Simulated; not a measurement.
# The cost of calculations on CH7AlN

CH7AlN has 10 atoms, and is taken here as neutral and with spin multiplicity 2. A geometry optimisation at the PBE0-D4/6-31G* level (63 basis functions) took 35 s, on 1 thread of an Arm Neoverse V2. Every run below took under a minute.

Neighbour distances at the start include: Al–N 1.78 Å, Al–C 1.96 Å, Al–H 1.57 Å, N–H 1.01 Å. No bond of normal length joins CH6AlN and H, which come within 1.86 Å. Geometry optimisation, run with an electronic-structure code. Settings: 6-31G* (63 functions); unrestricted. PBE0-D4 took 35 s on 1 thread of an Arm Neoverse V2. Result: energy −339.17885 hartree, dipole 1.22 D.

Neighbour distances at the start include: Al–N 1.79 Å, Al–C 1.97 Å, Al–H 1.58 Å, N–H 1.02 Å. No bond of normal length joins CH6AlN and H, which come within 1.86 Å. Geometry optimisation, computed with an electronic-structure code. Settings: 6-31G* (63 functions); unrestricted. PBE took 15 s on 1 thread of an Intel Xeon Platinum 8581C (Emerald Rapids). Result: energy −339.13309 hartree, dipole 1.33 D.

The PBE0-D4 run was launched with `dft run input.yaml --threads 1 --pin off --max-ram 2048MiB --backend cpu --events-out ev --progress --plain --runs-dir out`.

Times are wall-clock times, each measured once on a host shared with other jobs, which makes it rough. The program was a development build of December 2026, and later builds may differ in speed. Unless noted, its times include a search for a lower state from other starts. The results hold for the settings shown, and need not be converged.
